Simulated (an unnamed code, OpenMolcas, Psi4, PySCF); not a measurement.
How long does CCSD(T) take for CBrO?

CBrO (SMILES [O+]#CBr) has 3 atoms, and is taken here with a charge of +1 and with spin multiplicity 1.

Neighbour distances: C–Br 1.71 Å, C–O 1.12 Å. Single points, computed with the unnamed code.

Method               Basis                    Energy (hartree)  Correlation energy (hartree)  Wall time  Hardware                         Notes
PBE-D3(BJ)-ATM       def2-SVP (60 functions)  −2686.23165       –                             0.87 s     1 thread, Intel Xeon at 2.7 GHz
RPBE-D4              def2-SVP (60 functions)  −2686.59051       –                             0.78 s     1 thread, Intel Xeon at 2.7 GHz
B97M-V               def2-SVP (60 functions)  −2686.24329       –                             2.3 s      1 thread, Intel Xeon at 2.7 GHz
r²SCAN-D3(BJ)        def2-SVP (60 functions)  −2686.65932       –                             1.2 s      1 thread, Intel Xeon at 2.7 GHz
HF                   def2-SVP (60 functions)  −2684.39692       –                             0.56 s     1 thread, Intel Xeon at 2.7 GHz
BHLYP                def2-SVP (60 functions)  −2686.64917       –                             1.2 s      1 thread, Intel Xeon at 2.7 GHz
r²SCAN50-D3(BJ)-ATM  def2-SVP (60 functions)  −2686.60185       –                             3.0 s      1 thread, Intel Xeon at 2.7 GHz
ωB97M-V              def2-SVP (60 functions)  −2686.55487       –                             3.9 s      1 thread, Intel Xeon at 2.7 GHz
B2PLYP               def2-SVP (60 functions)  −2686.23518       –                             1.6 s      1 thread, Intel Xeon at 2.7 GHz  11 frozen orbitals
MP2                  def2-SVP (60 functions)  −2684.92843       −0.53151                      0.76 s     1 thread, Intel Xeon at 2.7 GHz  11 frozen orbitals
RPA@PBE              def2-SVP (60 functions)  −2685.12865       −0.76644                      1.5 s      1 thread, Intel Xeon at 2.7 GHz  11 frozen orbitals
CCSD(T)              def2-SVP (60 functions)  −2684.94620       −0.54928                      1.6 s      1 thread, Intel Xeon at 2.7 GHz  11 frozen orbitals
CCSDT                STO-3G (28 functions)    −2655.80649       −0.17663                      1.1 s      1 thread, Arm Neoverse V1        11 frozen orbitals
CCSDT(Q)             STO-3G (28 functions)    −2655.80700       −0.17713                      1.6 s      1 thread, Arm Neoverse V1        11 frozen orbitals
CCSDTQ               STO-3G (28 functions)    −2655.80688       −0.17701                      56 s       1 thread, Arm Neoverse V1        11 frozen orbitals
full CI              STO-3G (28 functions)    −2655.80704       –                             13 s       1 thread, Arm Neoverse V1        11 frozen orbitals

On like hardware and at like settings, ωB97M-V/def2-SVP took about 1.7 times as long as B97M-V/def2-SVP, B2PLYP/def2-SVP about 0.71 times and RPA@PBE/def2-SVP about 0.67 times. A ratio under one can come from fewer iterations or a quieter host. No ratio to B97M-V/def2-SVP is drawn for some of the others, because of different hardware or settings or a very short run. MP2/def2-SVP gives 97 % of the correlation energy of CCSD(T)/def2-SVP.

The geometry is the same as above. Single points, run with OpenMolcas 26.06. Settings: def2-TZVP (110 functions). Hardware for each run: 1 thread of an Arm Neoverse V1.

Method   Energy (hartree)  Correlation energy (hartree)  HOMO–LUMO gap (eV)  Notes
PBE      −2686.67592       –                             6.31                also forces
r²SCAN   −2687.10404       –                             6.87                also forces
HF       −2684.85745       –                             15.97               also forces
B3LYP    −2687.20084       –                             8.15                also forces
B2PLYP   −2686.72021       –                             –                   11 frozen orbitals
MP2      −2685.49375       −0.63630                      –                   11 frozen orbitals
CCSD(T)  −2685.52017       −0.66272                      –                   11 frozen orbitals; Cholesky decomposition

The geometry is the same as above. Single points, run with Psi4 1.11.

Method               Basis                              Energy (hartree)  Correlation energy (hartree)  HOMO–LUMO gap (eV)  Hardware                                             Notes
mPWPW                cc-pVTZ-DK (103 functions)         −2719.49866       –                             6.33                1 thread, Intel Xeon 6975P-C (Granite Rapids)        DKH2; density fitting
B3LYP                6-31G* (65 functions)              −2686.84568       –                             8.19                1 thread, Intel Xeon 6975P-C (Granite Rapids)        Cartesian functions
DSD-BLYP-D3(BJ)+ATM  heavy-aug-cc-pVTZ (151 functions)  −2731.87925       –                             –                   1 thread, Intel Xeon 6975P-C (Granite Rapids)        11 frozen orbitals; ZORA; density fitting; density fitting for correlation
CCSD                 6-311G** (80 functions)            −2685.37536       −0.58808                      –                   1 thread, Intel Xeon Platinum 8259CL (Cascade Lake)  11 frozen orbitals

No ratio to mPWPW/cc-pVTZ-DK is drawn for B3LYP/6-31G*, DSD-BLYP-D3(BJ)+ATM/heavy-aug-cc-pVTZ or CCSD/6-311G**, since the runs differ in hardware or settings.

Another geometry was used too. Neighbour distances: C–Br 1.71 Å. No bond of normal length joins O and CBr, which come within 2.01 Å. The geometry need not be a minimum. Single points, computed with PySCF 2.14.0. Settings: STO-6G (28 functions). Hardware for each run: 1 thread of an Arm Neoverse V2.

Method  Energy (hartree)  Correlation energy (hartree)  HOMO–LUMO gap (eV)  Notes
PBE     −2672.83025       –                             0.78
r²SCAN  −2673.41401       –                             1.27
B3LYP   −2673.32377       –                             2.99
B2PLYP  −2672.84927       –                             –                   11 frozen orbitals
MP2     −2671.48183       −0.11383                      –                   11 frozen orbitals
CISD    −2671.53798       −0.16998                      –                   11 frozen orbitals

The CCSD(T)/def2-TZVP run was launched with:
    pymolcas mol.input > mol.log

Times are wall-clock times, each measured once on a host shared with other jobs, which makes it rough. The times of the unnamed code are those of a development build of December 2026. Unless noted, its times include a search for a lower state from other starts. The results hold for the settings shown, and need not be converged.
